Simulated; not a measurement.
The cost of calculations on CH5FSi

CH5FSi has 8 atoms, and is taken here as neutral and with spin multiplicity 1. A run at the CCSD(T)/def2-TZVPP level (174 basis functions) finished in 10 s, on 2 threads of an Intel Xeon 6975P-C (Granite Rapids).

Neighbour distances: Si–C 1.70 Å, Si–H 1.48 Å, F–H 0.94 Å, C–H 1.08 Å. No bond of normal length joins CH4Si and HF, which come within 2.04 Å. Single points, computed with an electronic-structure code. Each one ran with 2 threads of an Intel Xeon 6975P-C (Granite Rapids).

Method     Basis                       Energy (hartree)  Correlation energy (hartree)  HOMO–LUMO gap (eV)  Wall time  Notes
LDA        def2-TZVPP (174 functions)  −428.26039        –                             –                   0.50 s
PBE-D4     def2-TZVPP (174 functions)  −430.16265        –                             –                   0.80 s
B97M-V     def2-TZVPP (174 functions)  −430.35007        –                             –                   2.9 s
r²SCAN-D4  def2-TZVPP (174 functions)  −430.36746        –                             –                   1.5 s
HF         STO-3G (24 functions)       −423.79517        –                             –                   0.10 s
B3LYP-D4   def2-TZVPP (174 functions)  −430.50106        –                             –                   1.1 s
PBE0-D4    def2-TZVPP (174 functions)  −430.19469        –                             5.51                1.1 s
ωB97M-V    def2-TZVPP (174 functions)  −430.38248        –                             –                   3.0 s
PBE-QIDH   def2-TZVPP (174 functions)  −430.08790        –                             –                   2.1 s      7 frozen orbitals
MP2        def2-QZVPP (334 functions)  −429.78859        −0.61723                      –                   7.5 s      7 frozen orbitals
RPA@PBE    def2-TZVPP (174 functions)  −430.06681        −0.94761                      –                   2.5 s      7 frozen orbitals
CCSD(T)    def2-TZVPP (174 functions)  −429.77906        −0.62332                      –                   10 s       7 frozen orbitals

On like hardware and at like settings, PBE-QIDH/def2-TZVPP took about 0.74 times as long as B97M-V/def2-TZVPP, RPA@PBE/def2-TZVPP about 0.88 times and CCSD(T)/def2-TZVPP about 3.5 times. A ratio under one can come from fewer iterations or a quieter host. No ratio to B97M-V/def2-TZVPP is drawn for MP2/def2-QZVPP, since the runs differ in settings.

The CCSD(T)/def2-TZVPP run was launched with:
    dft run in.yaml --threads 2 --pin off --events-out ev --progress --plain --max-ram 4352MiB

Each time is the wall time of a single run on a host shared with other jobs, which makes it rough. The program was a development build of December 2026, and later builds may differ in speed. Unless noted, its times include a search for a lower state from other starts. The results hold for the settings shown, and need not be converged.
